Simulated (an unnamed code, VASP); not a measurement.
# NaBTe2: results and run times by method

The system is a crystal of composition NaBTe2. A run at the HSE06 level (4 atoms, 4×4×2 k mesh) finished in 90 s in the unnamed code, on 2 threads of an Intel Xeon Platinum 8488C (Sapphire Rapids).

Cell: 4 atoms, space group P-4m2, edges of 3.831, 3.831 and 7.356 Å, angles of 90°, 26.99 Å³ per atom. Single points with forces, stress and bands on a path, run with the unnamed code. Settings: no spin polarisation. Each one ran with 2 threads of an Intel Xeon Platinum 8488C (Sapphire Rapids).

| Method | Basis | k mesh | Gap (eV) | Pressure (GPa) | Largest force (eV/Å) | Wall time | Notes |
| --- | --- | --- | --- | --- | --- | --- | --- |
| PBE | PAW, 420 eV | 6×6×4 | none | 0.5 | 0.010 | 11 s | also fields on a grid |
| r²SCAN | PAW, 500 eV | 6×6×4 | none | 0.0 | 0.000 | 13 s |  |
| HSE06 | PAW, 420 eV | 4×4×2 | 0.41 | −0.5 | 0.207 | 90 s | also fields on a grid |
| PBE0 | PAW, 420 eV | 4×4×2 | 1.09 | −0.5 | 0.211 | 1.8 min |  |

No ratio to PBE is drawn for r²SCAN, HSE06 or PBE0, since the runs differ in settings.

The starting cell is the same as above. Relaxation of cell and atoms, run with VASP 6.6.1. Settings: plane waves to 500 eV with PAW (B, Na_pv, Te); a 4×4×2 k mesh; no spin polarisation. HSE06 result: relaxed volume 26.77 Å³/atom, gap 0.38 eV.

HSE06 includes a first relaxation with PBE.

Starting cell: 4 atoms, space group P-4m2, edges of 3.844, 3.844 and 7.409 Å, angles of 90°, 27.37 Å³ per atom. Relaxations of cell and atoms, run with the unnamed code. Settings: a 6×6×4 k mesh; no spin polarisation. Each one ran with 2 threads of an Intel Xeon Platinum 8488C (Sapphire Rapids).

| Method | Basis | Relaxed volume (Å³/atom) | Gap (eV) | Wall time | Notes |
| --- | --- | --- | --- | --- | --- |
| PBEsol | PAW, 420 eV | 26.39 | none | 24 s |  |
| r²SCAN | PAW, 500 eV | 26.99 | none | 53 s | also fields on a grid |

The HSE06 (unnamed code) run was launched with `dft run input.yaml --threads 2 --pin off --max-ram 2211MiB --backend cpu --events-out ev --progress --plain --runs-dir out`.

Times are wall-clock times, each measured once on a shared host, where other jobs can slow it. The unnamed code was a development build of December 2026, and later builds may differ in speed. Gaps are read on the k mesh, which can miss the band edges. The results hold for the settings shown, and need not be converged.
